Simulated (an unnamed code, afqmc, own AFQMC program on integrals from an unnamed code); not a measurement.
# What PBE and CCSD(T) cost for CZr

CZr has 2 atoms, and is taken here as neutral and with spin multiplicity 3, which need not be its ground state. A run at the CCSD(T)/def2-QZVPP level (138 basis functions) took 20 s in the unnamed code, on one NVIDIA H100 GPU and 2 threads of an AMD EPYC 7R13 (Zen 3).

Neighbour distances: Zr–C 1.71 Å. Single points, run with the unnamed code. Settings: core potential.

| Method | Basis | Energy (hartree) | Correlation energy (hartree) | Wall time | Hardware | Notes |
| --- | --- | --- | --- | --- | --- | --- |
| BLYP | def2-QZVPP (138 functions) | −84.90334 | – | 6.0 s | 1 × NVIDIA H100 + 2 threads, AMD EPYC 7R13 (Zen 3) | unrestricted |
| PBE | def2-QZVPP (138 functions) | −84.90305 | – | 5.5 s | 1 × NVIDIA H100 + 2 threads, AMD EPYC 7R13 (Zen 3) | unrestricted |
| B97M-V | def2-QZVPP (138 functions) | −84.94285 | – | 8.0 s | 1 × NVIDIA H100 + 2 threads, AMD EPYC 7R13 (Zen 3) | unrestricted |
| r²SCAN | def2-QZVPP (138 functions) | −84.93263 | – | 6.0 s | 1 × NVIDIA H100 + 2 threads, AMD EPYC 7R13 (Zen 3) | unrestricted |
| HF | def2-QZVPP (138 functions) | −84.19671 | – | 19 s | 1 thread, AMD EPYC 7R13 (Zen 3) | unrestricted |
| B3LYP | def2-QZVPP (138 functions) | −84.95185 | – | 8.5 s | 1 × NVIDIA H100 + 2 threads, AMD EPYC 7R13 (Zen 3) | unrestricted |
| PBE0 | def2-QZVPP (138 functions) | −84.87484 | – | 4.4 s | 1 × NVIDIA H100 + 2 threads, AMD EPYC 7R13 (Zen 3) | unrestricted |
| ωB97M-V | def2-QZVPP (138 functions) | −84.82830 | – | 8.0 s | 1 × NVIDIA H100 + 2 threads, AMD EPYC 7R13 (Zen 3) | unrestricted |
| B2PLYP | def2-QZVPP (138 functions) | −84.75224 | – | 7.0 s | 1 × NVIDIA H100 + 2 threads, AMD EPYC 7R13 (Zen 3) | 5 frozen orbitals; unrestricted |
| RPA@PBE | def2-SVP (45 functions) | −84.43754 | −0.32593 | 10 s | 1 thread, AMD EPYC 7R13 (Zen 3) | 5 frozen orbitals; unrestricted |
| CCSD(T) | def2-QZVPP (138 functions) | −84.45657 | −0.25986 | 20 s | 1 × NVIDIA H100 + 2 threads, AMD EPYC 7R13 (Zen 3) | 5 frozen orbitals; unrestricted |
| CCSDT(Q) | def2-SVP (45 functions) | −84.34641 | −0.21541 | 52 s | 1 thread, Intel Xeon Platinum 8488C (Sapphire Rapids) | 5 frozen orbitals; unrestricted |
| CCSDTQ | def2-SVP (45 functions) | −84.34513 | −0.22103 | 50 s | 1 × NVIDIA H100 + 2 threads, AMD EPYC 7R13 (Zen 3) | 5 frozen orbitals; restricted open-shell |

No ratio to PBE/def2-QZVPP is drawn for the higher levels, because of different hardware or settings or searches for a lower state.

The geometry is the same as above. Single point, run with afqmc (an in-house AFQMC program). Settings: def2-SVP (45 functions); unrestricted; 8 correlated electrons; integrals made beforehand. AFQMC/CISD (phaseless, with the CISD trial state; statistical error 1.02 millihartree) result: energy −84.34350 hartree.

The CCSD(T)/def2-QZVPP run was launched with `dft run in.yaml --threads 2 --pin off --events-out ev --progress --plain --max-ram 24576MiB --backend cuda --devices 0, --max-vram 18GiB`.

Times are wall-clock times, each measured once on a shared host, where other jobs can slow it. Other jobs may have used the GPU too. The unnamed code was a development build of December 2026, and later builds may differ in speed. Unless noted, its times include a search for a lower state from other starts. The results hold for the settings shown, and need not be converged.
